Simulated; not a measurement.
Timings for C2H5LiO: HF and r²SCAN

C2H5LiO has 9 atoms, and is taken here as neutral and with spin multiplicity 1. A run at the r²SCAN-D4/def2-SVP level (76 basis functions) took 2.3 s, on 1 thread of an Arm Neoverse V2.

Neighbour distances include: C–O 1.20 Å, C–C 1.48 Å, Li–O 1.91 Å, Li–C 2.43 to 2.49 Å. Single points, computed with an electronic-structure code. Hardware for each run: 1 thread of an Arm Neoverse V2.

Method     Basis                    Energy (hartree)  Wall time  Notes
r²SCAN-D4  def2-SVP (76 functions)  −161.69232        2.3 s      no search from other starts
HF         STO-3G (25 functions)    −158.86432        0.14 s

No ratio is drawn from the two times, since the runs differ in settings.

The r²SCAN-D4/def2-SVP run was launched with:
    dft run input.yaml --threads 1 --pin off --max-ram 2610MiB --events-out events.jsonl --progress --plain --runs-dir runs

Each time is the wall time of a single run on a shared host, where other jobs can slow it. The times of the program are those of a development build of December 2026. Unless noted, its times include a search for a lower state from other starts. Results belong to these settings; their convergence is not shown here.
